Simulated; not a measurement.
# What PBE and CCSD(T) cost for CH4BFO

CH4BFO has 8 atoms, and is taken here as neutral and with spin multiplicity 1. A run at the CCSD(T)/def2-TZVPP level (180 basis functions) took 51 s, on 2 threads of an Arm Neoverse V1. Every run below took under a minute.

Neighbour distances: B–O 1.21 Å, B–C 1.52 Å, F–H 0.94 Å, C–H 1.09 Å. No bond of normal length joins CH3BO and HF, which come within 1.69 Å. Single points, run with an electronic-structure code. Each run used 2 threads of an Arm Neoverse V1.

| Method | Basis | Energy (hartree) | Correlation energy (hartree) | HOMO–LUMO gap (eV) | Wall time | Notes |
| --- | --- | --- | --- | --- | --- | --- |
| LDA | def2-TZVPP (180 functions) | −238.76232 | – | – | 0.85 s |  |
| PBE-D4 | def2-TZVPP (180 functions) | −240.33773 | – | – | 1.4 s |  |
| B97M-V | def2-TZVPP (180 functions) | −240.55881 | – | – | 7.0 s |  |
| r²SCAN-D4 | def2-TZVPP (180 functions) | −240.48544 | – | – | 3.1 s |  |
| B3LYP-D4 | def2-TZVPP (180 functions) | −240.62634 | – | – | 2.0 s |  |
| PBE0-D4 | def2-TZVPP (180 functions) | −240.34642 | – | 9.96 | 1.9 s |  |
| ωB97M-V | def2-TZVPP (180 functions) | −240.52465 | – | – | 6.5 s |  |
| PBE-QIDH | def2-TZVPP (180 functions) | −240.31410 | – | – | 3.4 s | 4 frozen orbitals |
| MP2 | def2-QZVPP (348 functions) | −240.20614 | −0.83310 | – | 13 s | 4 frozen orbitals |
| RPA@PBE | def2-TZVPP (180 functions) | −240.52545 | −1.20352 | – | 3.5 s | 4 frozen orbitals |
| CCSD(T) | def2-TZVPP (180 functions) | −240.17693 | −0.81558 | – | 51 s | 4 frozen orbitals |

With matching settings and hardware, PBE-QIDH/def2-TZVPP took about 2.4 times as long as PBE-D4/def2-TZVPP, RPA@PBE/def2-TZVPP about 2.5 times and CCSD(T)/def2-TZVPP about 36 times. No ratio to PBE-D4/def2-TZVPP is drawn for MP2/def2-QZVPP, since the runs differ in settings.

The CCSD(T)/def2-TZVPP run was launched with `dft run in.yaml --threads 2 --pin off --events-out ev --progress --plain --max-ram 4352MiB`.

Each time is the wall time of a single run on a shared host, where other jobs can slow it. The program was a development build of December 2026, and later builds may differ in speed. Unless noted, its times include a search for a lower state from other starts. The results hold for the settings shown, and need not be converged.
